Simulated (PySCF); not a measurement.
What PBE and PBE0 cost for C11H19O2

C11H19O2 (SMILES CCCC1O[C+](CC)OC1C1CC1) has 32 atoms, and is taken here with a charge of +1 and with spin multiplicity 1. An NMR calculation at the PBE0/pcSseg-1 level (316 basis functions) needed 85 s in PySCF, on 2 threads of an AMD EPYC 7B13 (Zen 3). Every run below took under five minutes.

Neighbour distances: C–O 1.27 to 1.49 Å, C–C 1.47 to 1.55 Å, C–H 1.09 to 1.11 Å. NMR calculations, computed with PySCF 2.14.0 (with in-house routines). Settings: pcSseg-1 (316 functions); density fitting. Each run used 2 threads of an AMD EPYC 7B13 (Zen 3).

Method  Mean C shielding (ppm)  Mean H shielding (ppm)  HOMO–LUMO gap (eV)  Wall time  Notes
PBE     131.3                   29.27                   4.26                78 s
PBE0    136.7                   29.36                   6.63                85 s       also field gradients and fields on a grid

No ratio is drawn from the two times, since the runs differ in settings.

Each time is the wall time of a single run on a host shared with other jobs, which makes it rough. Results belong to these settings; their convergence is not shown here.
